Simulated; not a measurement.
# What HF and r²SCAN cost for Si3H2F2

Si3H2F2 has 7 atoms, and is taken here as neutral and with spin multiplicity 1. A run at the r²SCAN-D4/def2-SVP level (92 basis functions) finished in 3.6 s, on 1 thread of an Arm Neoverse V2. Every run below took under ten seconds.

Neighbour distances: Si–Si 2.18 Å, Si–F 1.65 to 1.68 Å, Si–H 1.47 to 1.48 Å. No bond of normal length joins Si2HF and SiHF, which come within 2.69 Å. Single points, computed with an electronic-structure code. Hardware for each run: 1 thread of an Arm Neoverse V2.
- r²SCAN-D4 (def2-SVP, 92 functions; no search from other starts): 3.6 s; energy −1068.67911 hartree, HOMO–LUMO gap 0.63 eV
- HF (STO-3G, 39 functions): 0.28 s; energy −1053.82649 hartree

No cost ratio is given, since the runs differ in settings.

The r²SCAN-D4/def2-SVP run was launched with `dft run input.yaml --threads 1 --pin off --max-ram 2610MiB --events-out events.jsonl --progress --plain --runs-dir runs`.

Times are wall-clock times, each measured once on a shared host, where other jobs can slow it. The program was a development build of December 2026, and later builds may differ in speed. Unless noted, its times include a search for a lower state from other starts. The results hold for the settings shown, and need not be converged.
